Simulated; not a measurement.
# C2H6FSi at 2 levels of theory: results, times and hardware

C2H6FSi has 10 atoms, and is taken here with a charge of −1 and with spin multiplicity 1. A run at the ωB97X-V/def2-mTZVP level (97 basis functions) took 6.0 s, on 4 threads of an Arm Neoverse V2. Every run below took under ten seconds.

Neighbour distances: Si–F 1.61 Å, Si–C 1.87 Å, C–H 1.09 to 1.10 Å. Single points with forces, computed with an electronic-structure code. Each run used 4 threads of an Arm Neoverse V2.

| Method | Basis | Energy (hartree) | Wall time | Notes |
| --- | --- | --- | --- | --- |
| B3LYP5 | STO-3G (30 functions) | −463.06071 | 0.40 s |  |
| ωB97X-V | def2-mTZVP (97 functions) | −469.15476 | 6.0 s | unrestricted |

No cost ratio is given, since the runs differ in settings.

The ωB97X-V/def2-mTZVP run was launched with `dft run in.yaml --threads 4 --pin off --events-out ev --progress --plain --max-ram 10444MiB`.

Times are wall-clock times, each measured once on a shared host, where other jobs can slow it. The program was a development build of December 2026, and later builds may differ in speed. Unless noted, its times include a search for a lower state from other starts. Results belong to these settings; their convergence is not shown here.
